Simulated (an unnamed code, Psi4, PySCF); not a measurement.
# Timings for SrO: PBE, CCSD(T) and more

SrO (SMILES [O][Sr]) has 2 atoms, and is taken here as neutral and with spin multiplicity 1. A run at the CCSD(T)/def2-TZVPP level (71 basis functions) took 3.3 s in the unnamed code, on 1 thread of an Arm Neoverse V2.

Neighbour distances: Sr–O 1.91 Å. Single points, computed with the unnamed code.

| Method | Basis | Energy (hartree) | Correlation energy (hartree) | HOMO–LUMO gap (eV) | Wall time | Hardware | Notes |
| --- | --- | --- | --- | --- | --- | --- | --- |
| PBE | def2-TZVPP (71 functions) | −105.87372 | – | 1.32 | 3.3 s | 1 thread, Arm Neoverse V2 | core potential |
| revPBE | def2-TZVPP (71 functions) | −105.95523 | – | 1.29 | 3.3 s | 1 thread, Arm Neoverse V2 | core potential |
| r²SCAN | def2-TZVPP (71 functions) | −105.91891 | – | 1.83 | 5.4 s | 1 thread, Arm Neoverse V2 | core potential |
| HF | def2-TZVPP (71 functions) | −105.18075 | – | 7.16 | 0.68 s | 1 thread, Arm Neoverse V2 | core potential |
| B3LYP | def2-TZVPP (71 functions) | −105.95137 | – | 2.44 | 2.6 s | 1 thread, Arm Neoverse V2 | core potential |
| PBE0 | def2-TZVPP (71 functions) | −105.84836 | – | 2.85 | 2.5 s | 1 thread, Arm Neoverse V2 | core potential |
| ωB97M-V | def2-TZVPP (71 functions) | −105.84568 | – | 5.73 | 32 s | 1 thread, Arm Neoverse V2 | core potential |
| B2PLYP | def2-TZVPP (71 functions) | −105.83135 | – | – | 3.9 s | 1 thread, Arm Neoverse V2 | 1 frozen orbital; core potential |
| MP2 | def2-TZVPP (71 functions) | −105.66873 | −0.48798 | – | 0.74 s | 1 thread, Arm Neoverse V2 | 1 frozen orbital; core potential |
| RPA@PBE | def2-TZVPP (71 functions) | −105.86950 | −0.71906 | – | 5.1 s | 1 thread, Arm Neoverse V2 | 1 frozen orbital; core potential |
| CCSD(T) | def2-TZVPP (71 functions) | −105.68177 | −0.50102 | – | 3.3 s | 1 thread, Arm Neoverse V2 | 1 frozen orbital; core potential |
| full CI | STO-3G (27 functions) | −3172.84035 | – | – | 1.1 s | 1 thread, Arm Neoverse V1 | 15 frozen orbitals |

On like hardware and at like settings, ωB97M-V/def2-TZVPP took about 5.8 times as long as r²SCAN/def2-TZVPP, and B2PLYP/def2-TZVPP about 0.72 times. A ratio under one can come from fewer iterations or a quieter host. No ratio to r²SCAN/def2-TZVPP is drawn for some of the others, because of different hardware or settings, searches for a lower state or a very short run. MP2/def2-TZVPP gives 97 % of the correlation energy of CCSD(T)/def2-TZVPP.

The geometry is the same as above. Single points, computed with PySCF 2.14.0. Settings: STO-3G (27 functions). Each run used 1 thread of an Arm Neoverse V1.

| Method | Energy (hartree) | Correlation energy (hartree) | HOMO–LUMO gap (eV) | Dipole (D) | Notes |
| --- | --- | --- | --- | --- | --- |
| PBE | −3174.00715 | – | 0.78 | 2.81 |  |
| r²SCAN | −3174.59097 | – | 1.19 | 3.00 |  |
| HF | −3172.71610 | – | 8.61 | 1.70 |  |
| B3LYP | −3174.54858 | – | 3.08 | 2.85 |  |
| B2PLYP | −3174.11357 | – | – | – | 15 frozen orbitals |
| MP2 | −3172.78414 | −0.06804 | – | – | 15 frozen orbitals |
| CISD | −3172.83069 | −0.11459 | – | – | 15 frozen orbitals |
| CCSD(T) | −3172.84001 | −0.12391 | – | – | 15 frozen orbitals |
| CCSDT(Q) | −3172.84105 | −0.12495 | – | – | 15 frozen orbitals |

CCSDT(Q) lies 1.04 millihartree below CCSD(T). The T1 diagnostic reaches 0.083, so coupled cluster is less dependable here than usual.

The geometry is the same as above. Single points, computed with Psi4 1.11. Settings: def2-TZVPP (71 functions); core potential.

| Method | Energy (hartree) | Correlation energy (hartree) | HOMO–LUMO gap (eV) | Dipole (D) | Notes |
| --- | --- | --- | --- | --- | --- |
| PBE | −105.87372 | – | 1.32 | 7.66 | also forces |
| r²SCAN | −105.91889 | – | 1.83 | 8.21 | also forces |
| HF | −105.18075 | – | 7.16 | 10.98 |  |
| HSE06 | −105.85538 | – | 2.15 | 8.75 |  |
| B2PLYP | −105.83138 | – | – | – | 1 frozen orbital; density fitting for correlation |
| MP2 | −105.66873 | −0.48798 | – | – | 1 frozen orbital |
| MP3 | −105.64357 | −0.46282 | – | – | 1 frozen orbital |
| CCSD(T) | −105.68177 | −0.50102 | – | – | 1 frozen orbital |

MP2 gives 97 % of the correlation energy of CCSD(T).

Neighbour distances at the start: Sr–O 1.90 Å. Geometry optimisations, run with the unnamed code. Settings: def2-TZVPP (71 functions); core potential. Each run used 2 threads of an Intel Xeon at 2.5 GHz (Skylake/Cascade Lake).

| Method | Energy (hartree) | Dipole (D) | Wall time | Notes |
| --- | --- | --- | --- | --- |
| PBE-D4 | −105.87520 | 7.75 | 7.7 s |  |
| r²SCAN-D4 | −105.91916 | 8.24 | 8.1 s |  |
| B3LYP-D4 | −105.95370 | 8.61 | 5.5 s |  |
| B2PLYP | −105.83167 | – | 18 s | 1 frozen orbital |

No ratio to PBE-D4 is drawn for r²SCAN-D4, B3LYP-D4 or B2PLYP, because of possibly different numbers of steps.

The CCSD(T)/def2-TZVPP (unnamed code) run was launched with `dft run input.yaml --threads 1 --pin off --max-ram 3480MiB --events-out events.jsonl --progress --plain --runs-dir runs`.

Each time is the wall time of a single run on a host shared with other jobs, which makes it rough. The unnamed code was a development build of December 2026, and later builds may differ in speed. Unless noted, its times include a search for a lower state from other starts. Results belong to these settings; their convergence is not shown here.
